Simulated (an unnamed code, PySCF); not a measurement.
# The cost of calculations on C2H2N

C2H2N (SMILES [CH+]=C=N) has 5 atoms, and is taken here with a charge of +1 and with spin multiplicity 1. A run at the ωB97X-D3(BJ)/def2-TZVP level (105 basis functions) needed 2.4 s in PySCF, on 1 thread of an Arm Neoverse N1.

Neighbour distances: C–N 1.23 Å, C–C 1.28 Å, N–H 1.04 Å, C–H 1.09 Å. Single points, computed with PySCF 2.14.0 (with in-house routines). Settings: density fitting. Hardware for each run: 1 thread of an Arm Neoverse N1.
- OPBE (pcseg-2, 118 functions): 4.9 s; energy −131.66621 hartree, HOMO–LUMO gap 0.22 eV
- ωB97X-D3(BJ) (def2-TZVP, 105 functions): 2.4 s; energy −131.76892 hartree, HOMO–LUMO gap 7.47 eV

No ratio is drawn from the two times, since the runs differ in settings.

Another geometry was used too. Neighbour distances: C–N 1.19 Å, C–C 1.28 Å, N–H 1.01 Å, C–H 1.07 Å. Single point, computed with the unnamed code. Settings: def2-SVP (52 functions); no search from other starts. r²SCAN-D4 result: energy −131.48881 hartree.

The r²SCAN-D4/def2-SVP run was launched with `dft run input.yaml --threads 1 --pin off --max-ram 2610MiB --events-out events.jsonl --progress --plain --runs-dir runs`.

Times are wall-clock times, each measured once on a host shared with other jobs, which makes it rough. Results belong to these settings; their convergence is not shown here.
